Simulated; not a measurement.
# CH4BrSi2 at 2 levels of theory: results, times and hardware

CH4BrSi2 (SMILES C[Si]=[SiH]Br) has 8 atoms, and is taken here as neutral and with spin multiplicity 2. A run at the r²SCAN-D4/def2-SVP level (102 basis functions) needed 3.6 s, on 2 threads of an Intel Xeon Platinum 8375C (Ice Lake). Every run below took under ten seconds.

Neighbour distances include: Si–Br 2.34 Å, Si–Si 2.24 Å, Si–C 1.94 Å, Si–H 1.47 Å. Single points, computed with an electronic-structure code. Settings: unrestricted. Each run used 2 threads of an Intel Xeon Platinum 8375C (Ice Lake).
- r²SCAN-D4 (def2-SVP, 102 functions; no search from other starts): 3.6 s; energy −3193.00247 hartree
- HF (STO-3G, 45 functions): 0.99 s; energy −3155.55014 hartree

No cost ratio is given, since the runs differ in settings.

The r²SCAN-D4/def2-SVP run was launched with `dft run input.yaml --threads 2 --pin off --max-ram 4350MiB --events-out events.jsonl --progress --plain --runs-dir runs`.

Times are wall-clock times, each measured once on a host shared with other jobs, which makes it rough. The program was a development build of December 2026, and later builds may differ in speed. Unless noted, its times include a search for a lower state from other starts. The results hold for the settings shown, and need not be converged.
